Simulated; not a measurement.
# Timings for Nb11: PBEsol and r²SCAN

The system is a slab of composition Nb11. A run at the r²SCAN level (11 atoms, 7×11×1 k mesh) took 52 s, on 4 threads of an Intel Xeon at 2.7 GHz. Every run below took under ten minutes.

Starting cell: 11 atoms, edges of 3.271, 2.832 and 39.127 Å, angles of 90°, 90° and 54.7°. Relaxation of the atoms, computed with an electronic-structure code. Settings: plane waves to 420 eV with PAW; a 20×20×1 k mesh; no spin polarisation. PBEsol took 7.0 min on 2 threads of an Intel Xeon at 2.3 GHz. Result: no gap.

Another structure of this composition: 11 atoms, edges of 4.670, 2.860 and 29.480 Å, angles of 90°. Single point with forces, run with an electronic-structure code. Settings: plane waves to 500 eV with PAW; a 7×11×1 k mesh; no spin polarisation. r²SCAN took 52 s on 4 threads of an Intel Xeon at 2.7 GHz. Result: no gap, largest force 1.083 eV/Å.

The forces show that the atoms are well away from equilibrium.

The r²SCAN run was launched with `dft run input.yaml --threads 4 --pin off --max-ram 10240MiB --backend cpu --events-out ev --progress --plain --runs-dir out`.

Each time is the wall time of a single run on a host shared with other jobs, which makes it rough. The times of the program are those of a development build of December 2026. Results belong to these settings; their convergence is not shown here.
